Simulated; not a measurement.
# Ba2SnSe4: results and run times by method

The system is a periodic cell of composition Ba2SnSe4. A run at the r²SCAN level (28 atoms, 4×3×3 k mesh) finished in 12 min, on 2 threads of an Intel Xeon at 2.5 GHz (Skylake/Cascade Lake).

Cell: 28 atoms, space group P2_1/c, edges of 8.647, 9.408 and 12.578 Å, angles of 90°, 114.1° and 90°, 33.35 Å³ per atom. Single points with forces and stress, run with an electronic-structure code. Settings: no spin polarisation.

| Method | Basis | k mesh | Gap (eV) | Pressure (GPa) | Largest force (eV/Å) | Wall time | Hardware | Notes |
| --- | --- | --- | --- | --- | --- | --- | --- | --- |
| PBE | PAW, 420 eV | 2×2×2 | 1.40 | 0.5 | 0.326 | 77 s | 4 threads, Intel Xeon at 2.5 GHz (Skylake/Cascade Lake) |  |
| r²SCAN | PAW, 500 eV | 4×3×3 | 1.77 | −0.3 | 0.023 | 12 min | 2 threads, Intel Xeon at 2.5 GHz (Skylake/Cascade Lake) | also populations, fields on a grid and field gradients |

No ratio is drawn from the two times, since the runs differ in hardware and settings.

The r²SCAN run was launched with `dft run input.yaml --threads 2 --pin off --max-ram 5120MiB --backend cpu --events-out ev --progress --plain --runs-dir out`.

Times are wall-clock times, each measured once on a shared host, where other jobs can slow it. The times of the program are those of a development build of December 2026. Gaps are read on the k mesh, which can miss the band edges. Results belong to these settings; their convergence is not shown here.
